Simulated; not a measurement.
The cost of calculations on CH3F2NZn

CH3F2NZn (SMILES FC=[NH+][ZnH-][F]) has 8 atoms, and is taken here as neutral and with spin multiplicity 1. A run at the CCSD(T)/def2-SVP level (102 basis functions) took 14 s, on 2 threads of an Intel Xeon at 2.7 GHz. Every run below took under a minute.

Neighbour distances include: Zn–F 1.81 Å, Zn–N 2.17 Å, C–F 1.31 Å, C–N 1.26 Å. Single points, run with an electronic-structure code. Hardware for each run: 2 threads of an Intel Xeon at 2.7 GHz.

Method   Basis                       Energy (hartree)  Correlation energy (hartree)  HOMO–LUMO gap (eV)  Dipole (D)  Wall time  Notes
PBE0     def2-TZVPD (232 functions)  −2073.34506       –                             6.65                3.89        9.3 s      also forces
MP2      def2-TZVPP (230 functions)  −2072.60223       −1.70770                      –                   –           6.6 s      9 frozen orbitals
CCSD(T)  def2-SVP (102 functions)    −2071.35805       −1.06871                      –                   –           14 s       9 frozen orbitals

No ratio to PBE0/def2-TZVPD is drawn for MP2/def2-TZVPP or CCSD(T)/def2-SVP, since the runs differ in settings.

Another geometry was used too. Neighbour distances include: Zn–F 1.71 Å, Zn–N 2.15 Å, C–F 1.33 Å, C–N 1.25 Å. Single point, computed with an electronic-structure code. Settings: def2-SVP (102 functions); no search from other starts. r²SCAN-D4 took 2.0 s on 2 threads of an Intel Xeon at 2.7 GHz. Result: energy −2073.12046 hartree.

The CCSD(T)/def2-SVP run was launched with:
    dft run input.yaml --threads 2 --pin off --max-ram 4350MiB --events-out events.jsonl --progress --plain --runs-dir runs

Times are wall-clock times, each measured once on a host shared with other jobs, which makes it rough. The program was a development build of December 2026, and later builds may differ in speed. Unless noted, its times include a search for a lower state from other starts. The results hold for the settings shown, and need not be converged.
